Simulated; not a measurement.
# Al2SiH4ClF at 2 levels of theory: results, times and hardware

Al2SiH4ClF has 9 atoms, and is taken here as neutral and with spin multiplicity 1. A run at the r²SCAN-D4/def2-SVP level (106 basis functions) needed 2.4 s, on 1 thread of an Intel Xeon 6975P-C (Granite Rapids).

Neighbour distances: Al–Cl 2.12 to 2.17 Å, Al–Si 2.48 Å, Al–F 1.66 Å, Al–H 1.53 to 1.62 Å. Single points, computed with an electronic-structure code. Each run used 1 thread of an Intel Xeon 6975P-C (Granite Rapids).

| Method | Basis | Energy (hartree) | HOMO–LUMO gap (eV) | Wall time | Notes |
| --- | --- | --- | --- | --- | --- |
| r²SCAN-D4 | def2-SVP (106 functions) | −1336.19526 | 0.93 | 2.4 s | no search from other starts |
| HF | STO-3G (45 functions) | −1318.57868 | – | 0.28 s |  |

No cost ratio is given, since the runs differ in settings.

The r²SCAN-D4/def2-SVP run was launched with `dft run input.yaml --threads 1 --pin off --max-ram 2610MiB --events-out events.jsonl --progress --plain --runs-dir runs`.

Each time is the wall time of a single run on a shared host, where other jobs can slow it. The program was a development build of December 2026, and later builds may differ in speed. Unless noted, its times include a search for a lower state from other starts. Results belong to these settings; their convergence is not shown here.
